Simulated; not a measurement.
# CuSe at 4 levels of theory: results, times and hardware

The system is a crystal of composition CuSe. A run at the HSE06 level (12 atoms, 6×6×1 k mesh) finished in 72 s, on 8 threads of an Intel Xeon Platinum 8488C (Sapphire Rapids). Every run below took under five minutes.

Cell: 12 atoms, space group Cmcm, edges of 4.002, 4.002 and 16.845 Å, angles of 90°, 90° and 122.2°, 19.03 Å³ per atom. Single points with forces and stress, computed with an electronic-structure code. Settings: no spin polarisation.
- PBEsol (plane waves to 420 eV with PAW (an earlier set); 16×16×4 mesh): 60 s on 8 threads of an Intel Xeon Platinum 8259CL (Cascade Lake); no gap, pressure 0.0 GPa, largest force 0.010 eV/Å
- r²SCAN (plane waves to 500 eV with PAW (an earlier set); 10×10×2 mesh): 35 s on 8 threads of an Intel Xeon Platinum 8259CL (Cascade Lake); no gap, pressure 2.1 GPa, largest force 0.223 eV/Å
- HSE06 (plane waves to 420 eV with PAW (an earlier set); 6×6×1 mesh): 72 s on 8 threads of an Intel Xeon Platinum 8488C (Sapphire Rapids); no gap, pressure 3.2 GPa, largest force 0.828 eV/Å

No ratio to PBEsol is drawn for r²SCAN or HSE06, since the runs differ in hardware or settings.

Starting cell: 12 atoms, space group Cmcm, edges of 4.024, 4.024 and 17.081 Å, angles of 90°, 90° and 121.9°, 19.58 Å³ per atom. Relaxations of cell and atoms, run with an electronic-structure code. Settings: a 10×10×2 k mesh; no spin polarisation.
- PBE (plane waves to 420 eV with PAW (an earlier set)): 2.4 min on 8 threads of an Arm Neoverse V1; relaxed volume 20.22 Å³/atom, no gap
- r²SCAN (plane waves to 500 eV with PAW (an earlier set); also fields on a grid): 2.3 min on 8 threads of an Intel Xeon 6975P-C (Granite Rapids); relaxed volume 19.64 Å³/atom, no gap

No cost ratio is given, since the runs differ in hardware and settings.

The HSE06 run was launched with `dft run input.yaml --threads 8 --pin off --max-ram 22528MiB --backend cpu --events-out ev --progress --plain --runs-dir out`.

Times are wall-clock times, each measured once on a shared host, where other jobs can slow it. The program was a development build of December 2026, and later builds may differ in speed. Results belong to these settings; their convergence is not shown here.
